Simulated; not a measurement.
# What PBE and r²SCAN cost for WN2

The system is a periodic cell of composition WN2. A run at the r²SCAN level (12 atoms, 6×4×6 k mesh) needed 14 min, on 1 thread of an Arm Neoverse V2.

Cell: 12 atoms, edges of 6.052, 8.558 and 6.052 Å, angles of 90°, 26.12 Å³ per atom. Single points with forces, stress, bands on a path, DOS, populations and fields on a grid, run with an electronic-structure code. Settings: a 6×4×6 k mesh; no spin polarisation.

| Method | Basis | Gap (eV) | Pressure (GPa) | Largest force (eV/Å) | Wall time | Hardware |
| --- | --- | --- | --- | --- | --- | --- |
| PBE | PAW, 420 eV | 0.73 | 0.0 | 0.008 | 12 min | 1 thread, Intel Xeon at 2.5 GHz (Skylake/Cascade Lake) |
| r²SCAN | PAW, 500 eV | 0.92 | −2.4 | 0.015 | 14 min | 1 thread, Arm Neoverse V2 |

No ratio is drawn from the two times, since the runs differ in hardware and settings.

The r²SCAN run was launched with `dft run input.yaml --threads 1 --pin off --max-ram 2560MiB --backend cpu --events-out ev --progress --plain --runs-dir out`.

Each time is the wall time of a single run on a host shared with other jobs, which makes it rough. The times of the program are those of a development build of December 2026. Gaps are read on the k mesh, which can miss the band edges. The results hold for the settings shown, and need not be converged.
